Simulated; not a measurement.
# How long does r²SCAN take for BaZn5?

The system is a crystal of composition BaZn5. A relaxation of cell and atoms at the r²SCAN level (12 atoms, 6×6×8 k mesh) needed 3.3 min, on 4 threads of an Arm Neoverse V1.

Starting cell: 12 atoms, space group Cmcm, edges of 6.804, 6.804 and 5.310 Å, angles of 90°, 90° and 75°, 19.79 Å³ per atom. Relaxations of cell and atoms, run with an electronic-structure code. Settings: a 6×6×8 k mesh; no spin polarisation.

| Method | Basis | Relaxed volume (Å³/atom) | Gap (eV) | Wall time | Hardware |
| --- | --- | --- | --- | --- | --- |
| PBE | PAW, 420 eV | 20.42 | none | 14 min | 1 thread, Arm Neoverse V1 |
| r²SCAN | PAW, 500 eV | 19.64 | none | 3.3 min | 4 threads, Arm Neoverse V1 |

No ratio is drawn from the two times, since the runs differ in hardware and settings.

The r²SCAN run was launched with `dft run input.yaml --threads 4 --pin off --max-ram 8192MiB --backend cpu --events-out ev --progress --plain --runs-dir out`.

Times are wall-clock times, each measured once on a host shared with other jobs, which makes it rough. The program was a development build of December 2026, and later builds may differ in speed. The results hold for the settings shown, and need not be converged.
